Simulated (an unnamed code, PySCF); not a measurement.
# CeH12O6: results and run times by method

CeH12O6 has 19 atoms, and is taken here with a charge of +4 and with spin multiplicity 1. A run at the PBE-QIDH/def2-TZVP level (351 basis functions) finished in 8.0 s in the unnamed code, on 4 threads of an AMD EPYC 9R45 (Zen 5), building on an earlier run.

Neighbour distances: Ce–O 2.45 to 2.46 Å, O–H 0.99 Å. Single points, computed with the unnamed code. Settings: def2-TZVP (351 functions); no search from other starts; core potential. Each one ran with 4 threads of an AMD EPYC 9R45 (Zen 5).

| Method | Energy (hartree) | HOMO–LUMO gap (eV) | Wall time | Notes |
| --- | --- | --- | --- | --- |
| PBE-D4 | −931.70595 | 1.11 | 2.5 s | started from an earlier run |
| PBE0-D4 | −931.65168 | 3.28 | 5.5 s |  |
| PBE-QIDH | −931.44921 | – | 8.0 s | 10 frozen orbitals; started from an earlier run |

No ratio to PBE-D4 is drawn for PBE0-D4 or PBE-QIDH, because of different settings or a start from an earlier run.

Another geometry was used too. Neighbour distances: Ce–O 2.35 Å, O–H 1.00 Å. Single points with forces, run with PySCF 2.14.0. Settings: Ce lcecp-2-SVP with ECP46, O def2-SVP, H def2-SVP (174 functions); density fitting; started from an earlier run. Hardware for each run: 4 threads of an Intel Xeon.

| Method | Energy (hartree) | HOMO–LUMO gap (eV) |
| --- | --- | --- |
| revPBE | −495.09188 | 4.87 |
| HF | −492.37671 | 15.80 |
| PBE0 | −494.70260 | 7.39 |

No ratio to revPBE is drawn for PBE0, because of a start from an earlier run.

The PBE-QIDH/def2-TZVP run was launched with `dft run in.yaml --threads 4 --pin off --events-out ev --progress --plain --max-ram 6963MiB`.

Each time is the wall time of a single run on a shared host, where other jobs can slow it. The times of the unnamed code are those of a development build of December 2026. The results hold for the settings shown, and need not be converged.
